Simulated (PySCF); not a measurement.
# The cost of calculations on C5H15NSi2

C5H15NSi2 (SMILES CC=CC[SiH2][SiH2]NC) has 23 atoms, and is taken here as neutral and with spin multiplicity 1. An NMR calculation at the PBE0/pcSseg-1 level (225 basis functions) needed 83 s in PySCF, on 1 thread of an Arm Neoverse N1. Every run below took under five minutes.

Neighbour distances include: Si–Si 2.35 Å, Si–N 1.74 Å, Si–C 1.90 Å, C–N 1.44 Å. NMR calculations, run with PySCF 2.14.0 (with in-house routines). Settings: pcSseg-1 (225 functions); density fitting. Each one ran with 1 thread of an Arm Neoverse N1.

| Method | Mean C shielding (ppm) | Mean H shielding (ppm) | HOMO–LUMO gap (eV) | Wall time | Notes |
| --- | --- | --- | --- | --- | --- |
| PBE0 | 119.6 | 28.28 | 6.60 | 83 s | continuum solvent, chloroform; also field gradients |
| ωB97X-D | 119.7 | 28.50 | 10.21 | 1.7 min |  |

No cost ratio is given, since the runs differ in settings.

Each time is the wall time of a single run on a host shared with other jobs, which makes it rough. The results hold for the settings shown, and need not be converged.
